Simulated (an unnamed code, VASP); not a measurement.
# What r²SCAN cost for KZn4As3

The system is a crystal of composition KZn4As3. A run at the r²SCAN level (8 atoms, 7×7×7 k mesh) needed 3.3 min in the unnamed code, on 1 thread of an Intel Xeon Platinum 8488C (Sapphire Rapids), building on an earlier run.

Starting cell: 8 atoms, space group R-3m, edges of 4.206, 4.206 and 11.519 Å, angles of 100.5°, 100.5° and 60°, 21.56 Å³ per atom. Relaxation of cell and atoms, run with VASP 6.6.1. Settings: plane waves to 600 eV with PAW (As, K_sv, Zn); a 5×5×5 k mesh; no spin polarisation; PBE. Result: relaxed volume 22.70 Å³/atom, no gap.

Another cell: 8 atoms, space group R-3m, edges of 4.123, 4.123 and 11.855 Å, angles of 100°, 90° and 120°, 21.37 Å³ per atom. Single point with forces, stress, bands on a path, DOS, Bader charges, populations and fields on a grid, computed with the unnamed code. Settings: plane waves to 500 eV with PAW; a 7×7×7 k mesh; no spin polarisation; started from an earlier run. r²SCAN took 3.3 min on 1 thread of an Intel Xeon Platinum 8488C (Sapphire Rapids). Result: gap 0.49 eV, pressure 1.6 GPa, largest force 0.308 eV/Å.

The r²SCAN run was launched with `dft run input.yaml --threads 1 --pin off --max-ram 2560MiB --backend cpu --events-out ev --progress --plain --runs-dir out`.

Each time is the wall time of a single run on a shared host, where other jobs can slow it. The times of the unnamed code are those of a development build of December 2026. Gaps are read on the k mesh, which can miss the band edges. Results belong to these settings; their convergence is not shown here.
